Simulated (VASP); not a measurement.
SiSe3Br: results and run times by method

The system is a crystal of composition SiSe3Br. A run at the r²SCAN level (5 atoms, 3×3×3 k mesh) finished in 7.7 min in VASP, with 1 MPI rank on an Intel Xeon 6975P-C (Granite Rapids). Every run below took under ten minutes.

Cell: 5 atoms, space group P3, edges of 6.663, 6.663 and 6.719 Å, angles of 90°, 90° and 60°, 51.67 Å³ per atom. Single points with forces and stress, computed with VASP 6.6.1. Settings: a 3×3×3 k mesh; no spin polarisation. Hardware for each run: 1 MPI rank on an Intel Xeon 6975P-C (Granite Rapids).

Method  Basis                     Gap (eV)  Pressure (GPa)  Largest force (eV/Å)  Wall time
PBE     PAW (Br, Se, Si), 500 eV  none      −2.0            1.973                 1.7 min
r²SCAN  PAW (Br, Se, Si), 550 eV  none      −2.6            2.297                 7.7 min

No cost ratio is given, since the runs differ in settings. The forces show that the atoms are well away from equilibrium. The time of r²SCAN includes a first step with PBE, which took 2.0 min.

Each step of the r²SCAN run was launched with:
    mpirun -np 1 vasp_std > vasp.out

Each time is the wall time of a single run on a shared host, where other jobs can slow it. The results hold for the settings shown, and need not be converged.
